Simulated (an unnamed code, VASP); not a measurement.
How long does HSE06 take for Ge2Si?

The system is a crystal of composition Ge2Si. A run at the HSE06 level (6 atoms, 6×6×2 k mesh) took 7.0 min in the unnamed code, on 4 threads of an Arm Neoverse V2.

Cell: 6 atoms, space group P-3m1, edges of 3.996, 3.996 and 9.787 Å, angles of 90°, 90° and 120°, 22.55 Å³ per atom. Single points, run with the unnamed code. Settings: no spin polarisation. Hardware for each run: 4 threads of an Arm Neoverse V2.

Method  Basis        k mesh   Gap (eV)  Pressure (GPa)  Largest force (eV/Å)  Wall time  Notes
PBE     PAW, 420 eV  6×6×2    0.46      −0.1            0.013                 1.3 s      also forces and stress
r²SCAN  PAW, 500 eV  12×12×4  0.76      –               –                     13 s       started from an earlier run; also analysis of states
HSE06   PAW, 420 eV  6×6×2    1.09      −2.3            0.062                 7.0 min    also forces, stress, bands on a path, DOS, populations and fields on a grid

No ratio to PBE is drawn for r²SCAN or HSE06, since the runs differ in settings. From PBE to HSE06 the gap goes from 0.46 to 1.09 eV.

Starting cell: 6 atoms, space group P-3m1, edges of 3.998, 3.998 and 9.787 Å, angles of 90°, 90° and 120°, 22.58 Å³ per atom. Relaxation of cell and atoms, run with VASP 6.6.1. Settings: plane waves to 600 eV with PAW (Ge_d, Si); a 6×6×2 k mesh; no spin polarisation; r²SCAN. Result: relaxed volume 21.82 Å³/atom, gap 0.84 eV.

The HSE06 run was launched with:
    dft run input.yaml --threads 4 --pin off --max-ram 8192MiB --backend cpu --events-out ev --progress --plain --runs-dir out

Times are wall-clock times, each measured once on a host shared with other jobs, which makes it rough. The unnamed code was a development build of December 2026, and later builds may differ in speed. Gaps are read on the k mesh, which can miss the band edges. The results hold for the settings shown, and need not be converged.
